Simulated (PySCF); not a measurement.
# How long does PBE0 take for C8H7BO2?

C8H7BO2 (SMILES C#Cc1ccc(B(O)O)cc1) has 18 atoms, and is taken here as neutral and with spin multiplicity 1. An NMR calculation at the PBE0/6-31G* level (168 basis functions) needed 25 s in PySCF, on 1 thread of an Arm Neoverse V1.

Neighbour distances include: B–O 1.36 Å, C–C 1.20 to 1.42 Å, B–C 1.57 Å, O–H 0.96 Å. NMR calculations, run with PySCF 2.14.0 (with in-house routines). Settings: 6-31G* (168 functions); density fitting. Hardware for each run: 1 thread of an Arm Neoverse V1.

| Method | Mean C shielding (ppm) | Mean H shielding (ppm) | HOMO–LUMO gap (eV) | Wall time |
| --- | --- | --- | --- | --- |
| PBE0 | 82.1 | 26.64 | 5.57 | 25 s |
| X3LYP | 79.7 | 26.87 | 5.32 | 25 s |

Times are wall-clock times, each measured once on a host shared with other jobs, which makes it rough. The results hold for the settings shown, and need not be converged.
